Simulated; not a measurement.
# What r²SCAN and HSE06 cost for Ga36AlN36

The system is a supercell of composition Ga36AlN36. A run at the HSE06 level (73 atoms, 1×1×1 shifted k mesh) took 38 s, on one NVIDIA H100 GPU and 4 threads of an AMD EPYC 7R13 (Zen 3). Every run below took under a minute.

Cell: 73 atoms, edges of 9.656, 9.656 and 10.487 Å, angles of 90°, 90° and 120°, 11.60 Å³ per atom. Single points with forces, run with an electronic-structure code. Settings: a 1×1×1 shifted k mesh; spin-polarised; total moment held. Each one ran with one NVIDIA H100 GPU and 4 threads of an AMD EPYC 7R13 (Zen 3).

| Method | Basis | Gap (eV) | Largest force (eV/Å) | Net moment (μB) | Wall time |
| --- | --- | --- | --- | --- | --- |
| r²SCAN | PAW (an earlier set), 500 eV | 0.11 | 0.189 | 1.00 | 3.6 s |
| HSE06 | PAW (an earlier set), 420 eV | 0.39 | 0.233 | 1.00 | 38 s |

No cost ratio is given, since the runs differ in settings. At one k point in this cell, the results of HSE06 may be off.

Each time is the wall time of a single run on a shared host, where other jobs can slow it. Other jobs may have used the GPU too. The program was a development build of December 2026, and later builds may differ in speed. With spin, its times can include a search for a lower state. Gaps lie between the cell's highest filled and lowest empty level on the k mesh. The 1×1×1 mesh is coarse, and a denser one would cost more. Results belong to these settings; their convergence is not shown here.
